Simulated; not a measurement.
# The cost of calculations on SiH2O

SiH2O has 4 atoms, and is taken here as neutral and with spin multiplicity 5, which need not be its ground state. A run at the CCSD(T)/def2-QZVPP level (187 basis functions) needed 96 s, on 4 threads of an Arm Neoverse V2.

Neighbour distances: Si–O 1.65 Å, Si–H 1.50 Å, O–H 0.96 Å. Single points, computed with an electronic-structure code.

| Method | Basis | Energy (hartree) | Correlation energy (hartree) | Dipole (D) | Wall time | Hardware | Notes |
| --- | --- | --- | --- | --- | --- | --- | --- |
| LDA | cc-pVDZ (42 functions) | −363.83231 | – | – | 0.72 s | 1 thread, Arm Neoverse V1 | unrestricted |
| PBE | cc-pVDZ (42 functions) | −365.32983 | – | – | 1.4 s | 1 thread, Arm Neoverse V1 | unrestricted |
| r²SCAN | cc-pVDZ (42 functions) | −365.49902 | – | 0.98 | 4.0 s | 1 thread, Arm Neoverse V1 | unrestricted; also forces |
| HF | cc-pVDZ (42 functions) | −364.64965 | – | – | 0.57 s | 1 thread, Arm Neoverse V1 | unrestricted |
| B3LYP | cc-pVDZ (42 functions) | −365.56946 | – | – | 1.8 s | 1 thread, Arm Neoverse V1 | unrestricted |
| PBE0 | cc-pVDZ (42 functions) | −365.35419 | – | 1.25 | 2.2 s | 1 thread, Arm Neoverse V1 | unrestricted; also forces |
| ωB97M-V | cc-pVDZ (42 functions) | −365.48986 | – | 1.11 | 11 s | 1 thread, Arm Neoverse V1 | unrestricted; also forces |
| B2PLYP | cc-pVDZ (42 functions) | −365.35287 | – | – | 2.2 s | 1 thread, Arm Neoverse V1 | 6 frozen orbitals; unrestricted |
| MP2 | cc-pVDZ (42 functions) | −364.86473 | −0.22072 | – | 0.90 s | 1 thread, Arm Neoverse V1 | 6 frozen orbitals; restricted open-shell |
| RPA@PBE | cc-pVDZ (42 functions) | −365.02964 | −0.43090 | – | 2.5 s | 1 thread, Arm Neoverse V1 | 6 frozen orbitals; unrestricted |
| CCSD(T) | cc-pVDZ (42 functions) | −364.89906 | −0.24941 | – | 4.9 s | 1 thread, Arm Neoverse V1 | 6 frozen orbitals; unrestricted; also forces |
| CCSD(T) | def2-TZVPP (101 functions) | −365.02547 | −0.31620 | – | 12 s | 1 × NVIDIA H100 + 2 threads, AMD EPYC 7R13 (Zen 3) | 6 frozen orbitals; unrestricted |
| CCSD(T) | def2-QZVPP (187 functions) | −365.06456 | −0.33782 | – | 96 s | 4 threads, Arm Neoverse V2 | 6 frozen orbitals; unrestricted |
| CCSDT | STO-3G (16 functions) | −360.22319 | −0.05708 | – | 9.0 s | 1 thread, Arm Neoverse V1 | no frozen orbitals; restricted open-shell; also forces |
| CCSDT(Q) | cc-pVDZ (42 functions) | −364.90093 | −0.25128 | – | 50 s | 1 thread, Arm Neoverse V1 | 6 frozen orbitals; unrestricted |

No ratio to PBE/cc-pVDZ is drawn for the higher levels, because of different hardware or settings or searches for a lower state. CCSDT(Q)/cc-pVDZ lies 1.87 millihartree below CCSD(T)/cc-pVDZ. A busy host probably lengthened the run of CCSD(T)/def2-TZVPP.

The CCSD(T)/def2-QZVPP run was launched with `dft run in.yaml --threads 4 --pin off --events-out ev --progress --plain --max-ram 9574MiB`.

Each time is the wall time of a single run on a shared host, where other jobs can slow it. Other jobs may have used the GPU too. The program was a development build of December 2026, and later builds may differ in speed. Unless noted, its times include a search for a lower state from other starts. The results hold for the settings shown, and need not be converged.
